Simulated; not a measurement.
# GaSbHO: results and run times by method

GaSbHO has 4 atoms, and is taken here with a charge of −1 and with spin multiplicity 1. A run at the r²SCAN-D4/def2-SVPD level (101 basis functions) needed 8.7 s, on 1 thread of an AMD EPYC (Zen 3).

Neighbour distances: Ga–Sb 2.59 Å, Ga–O 1.64 Å, Ga–H 1.64 Å. Single points, run with an electronic-structure code. Hardware for each run: 1 thread of an AMD EPYC (Zen 3).

| Method | Basis | Energy (hartree) | Wall time | Notes |
| --- | --- | --- | --- | --- |
| r²SCAN-D4 | def2-SVPD (101 functions) | −2240.67917 | 8.7 s | no search from other starts; core potential |
| HF | STO-3G (51 functions) | −8226.46542 | 15 s |  |

No cost ratio is given, since the runs differ in settings.

The r²SCAN-D4/def2-SVPD run was launched with `dft run input.yaml --threads 1 --pin off --max-ram 2610MiB --events-out events.jsonl --progress --plain --runs-dir runs`.

Each time is the wall time of a single run on a shared host, where other jobs can slow it. The program was a development build of December 2026, and later builds may differ in speed. Unless noted, its times include a search for a lower state from other starts. Results belong to these settings; their convergence is not shown here.
